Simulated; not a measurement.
Timings for C2H8O2: PBE, B3LYP and more

C2H8O2 (SMILES CO.CO) has 12 atoms, and is taken here as neutral and with spin multiplicity 1. A geometry optimisation at the B3LYP-D4/def2-TZVPP level (236 basis functions) finished in 61 s, on 4 threads of an AMD EPYC 7R43 (Zen 3). Every run below took under five minutes.

Neighbour distances at the start: C–O 1.41 to 1.43 Å, O–H 0.98 to 0.99 Å, C–H 1.11 to 1.12 Å. No bond of normal length joins CH4O and CH4O, which come within 1.83 Å. Geometry optimisations, computed with an electronic-structure code.

Method     Basis                       Energy (hartree)  Dipole (D)  Wall time  Hardware
PBE-D4     def2-SVP (96 functions)     −230.99580        2.20        3.3 s      4 threads, Intel Xeon 6975P-C (Granite Rapids)
r²SCAN-D4  def2-TZVPP (236 functions)  −231.42277        2.47        51 s       4 threads, AMD EPYC 7R43 (Zen 3)
HF         6-31G* (76 functions)       −230.07966        2.95        9.0 s      4 threads, Intel Xeon 6975P-C (Granite Rapids)
B3LYP-D4   def2-TZVPP (236 functions)  −231.57264        2.83        61 s       4 threads, AMD EPYC 7R43 (Zen 3)
PBE0-D4    def2-TZVPP (236 functions)  −231.29268        2.80        30 s       4 threads, AMD EPYC 9R45 (Zen 5)

No ratio to PBE-D4/def2-SVP is drawn for r²SCAN-D4/def2-TZVPP, B3LYP-D4/def2-TZVPP or PBE0-D4/def2-TZVPP, since the runs differ in hardware and settings.

The B3LYP-D4/def2-TZVPP run was launched with:
    dft run input.yaml --threads 4 --pin off --max-ram 10240MiB --backend cpu --events-out ev --progress --plain --runs-dir out

Times are wall-clock times, each measured once on a host shared with other jobs, which makes it rough. The program was a development build of December 2026, and later builds may differ in speed. Unless noted, its times include a search for a lower state from other starts. The results hold for the settings shown, and need not be converged.
